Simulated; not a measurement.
What PBE and PBE0 cost for In9

In9 has 9 atoms, and is taken here with a charge of +1 and with spin multiplicity 1. A run at the PBE0-D4/def2-SVP level (234 basis functions) needed 20 s, on 4 threads of an Arm Neoverse V1, building on an earlier run. Every run below took under a minute.

Neighbour distances: In–In 2.92 to 3.45 Å. Single points, computed with an electronic-structure code. Settings: def2-SVP (234 functions); no search from other starts; core potential; started from an earlier run. Hardware for each run: 4 threads of an Arm Neoverse V1.

Method     Energy (hartree)  HOMO–LUMO gap (eV)  Wall time  Notes
PBE-D4     −1711.35936       0.87                9.5 s      also forces
r²SCAN-D4  −1711.91301       1.02                19 s
PBE0-D4    −1711.30197       1.79                20 s

No ratio to PBE-D4 is drawn for r²SCAN-D4 or PBE0-D4, since the runs differ in settings.

The PBE0-D4 run was launched with:
    dft run in.yaml --threads 4 --pin off --events-out ev --progress --plain --max-ram 6963MiB

Times are wall-clock times, each measured once on a shared host, where other jobs can slow it. The times of the program are those of a development build of December 2026. The results hold for the settings shown, and need not be converged.
